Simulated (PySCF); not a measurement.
# What KT3 and PBE0 cost for C7H9FGe

C7H9FGe (SMILES C=[C](F)[GeH]1[CH]=CC=[C]1C) has 18 atoms, and is taken here as neutral and with spin multiplicity 1. An NMR calculation at the PBE0/pcSseg-1 level (222 basis functions) finished in 98 s in PySCF, on 1 thread of an Intel Xeon at 2.5 GHz. Every run below took under five minutes.

Neighbour distances include: Ge–C 1.94 to 1.96 Å, C–F 1.34 Å, C–C 1.33 to 1.49 Å, Ge–H 1.54 Å. NMR calculations, computed with PySCF 2.14.0 (with in-house routines). Settings: pcSseg-1 (222 functions); density fitting. Each run used 1 thread of an Intel Xeon at 2.5 GHz.

| Method | Mean C shielding (ppm) | Mean H shielding (ppm) | HOMO–LUMO gap (eV) | Wall time | Notes |
| --- | --- | --- | --- | --- | --- |
| KT3 | 63.9 | 26.78 | 3.28 | 2.6 min |  |
| PBE0 | 54.9 | 26.45 | 5.14 | 98 s | continuum solvent, chloroform |

No cost ratio is given, since the runs differ in settings.

Times are wall-clock times, each measured once on a host shared with other jobs, which makes it rough. The results hold for the settings shown, and need not be converged.
